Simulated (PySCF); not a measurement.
# C7H8N2 at 3 levels of theory: results, times and hardware

C7H8N2 (SMILES [H]N=Cc1ccc(N)cc1) has 17 atoms, and is taken here as neutral and with spin multiplicity 1. An NMR calculation at the B3LYP/IGLO-II level (246 basis functions) finished in 41 s in PySCF, on 1 thread of an Arm Neoverse V1.

Neighbour distances: C–N 1.26 to 1.37 Å, C–C 1.37 to 1.45 Å, N–H 1.01 to 1.02 Å, C–H 1.08 to 1.10 Å. NMR calculations, run with PySCF 2.14.0 (with in-house routines). Settings: density fitting. Each one ran with 1 thread of an Arm Neoverse V1.

| Method | Basis | Mean C shielding (ppm) | Mean H shielding (ppm) | HOMO–LUMO gap (eV) | Wall time | Notes |
| --- | --- | --- | --- | --- | --- | --- |
| B3LYP | IGLO-II (246 functions) | 46.5 | 25.42 | 4.71 | 41 s |  |
| B97-2 | IGLO-II (246 functions) | 54.7 | 25.35 | 4.83 | 55 s | also field gradients, a triplet excitation and fields on a grid |
| PBE0 | pcSseg-1 (193 functions) | 49.2 | 24.69 | 5.11 | 41 s | also field gradients and fields on a grid |

No ratio to B3LYP/IGLO-II is drawn for B97-2/IGLO-II or PBE0/pcSseg-1, since the runs differ in settings.

Times are wall-clock times, each measured once on a shared host, where other jobs can slow it. Results belong to these settings; their convergence is not shown here.
